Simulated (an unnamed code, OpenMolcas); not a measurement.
# The cost of calculations on S2O

S2O (SMILES O=S=S) has 3 atoms, and is taken here as neutral and with spin multiplicity 3, which need not be its ground state. A run at the CCSD(T)/def2-TZVPP level (115 basis functions) finished in the unnamed code, on 1 thread of an AMD EPYC (Zen 3).

Neighbour distances: S–S 1.91 Å, S–O 1.45 Å. Single points, computed with OpenMolcas 26.06. Settings: STO-3G (23 functions); unrestricted. Each one ran with 1 thread of an Arm Neoverse V1.

| Method | Energy (hartree) | Dipole (D) | Wall time |
| --- | --- | --- | --- |
| PBE | −861.13582 | 0.78 | 7.2 s |
| SVWN5 | −858.23758 | 0.77 | 5.7 s |
| r²SCAN | −861.52428 | 0.88 | 8.7 s |
| HF | −860.07287 | 0.66 | 2.2 s |
| B3LYP | −861.55653 | 0.93 | 8.1 s |
| M06-2X | −861.58438 | 1.07 | 9.6 s |
| PBE0 | −861.24509 | 0.94 | 7.5 s |

With matching settings and hardware, r²SCAN took about 1.2 times as long as PBE, and PBE0 about as long.

Another geometry was used too. Neighbour distances: S–S 2.11 Å, S–O 1.50 Å. Single points, run with the unnamed code. Settings: unrestricted. Hardware for each run: 1 thread of an AMD EPYC (Zen 3).

| Method | Basis | Energy (hartree) | Correlation energy (hartree) | Dipole (D) | Notes |
| --- | --- | --- | --- | --- | --- |
| PBE0 | def2-TZVPD (132 functions) | −871.23561 | – | 2.02 | also forces |
| CCSD(T) | def2-TZVPP (115 functions) | −870.50407 | −0.58603 | – | 11 frozen orbitals |

The CCSD(T)/def2-TZVPP run was launched with `dft run input.yaml --threads 1 --pin off --max-ram 2610MiB --events-out events.jsonl --progress --plain --runs-dir runs`.

Each time is the wall time of a single run on a shared host, where other jobs can slow it. The results hold for the settings shown, and need not be converged.
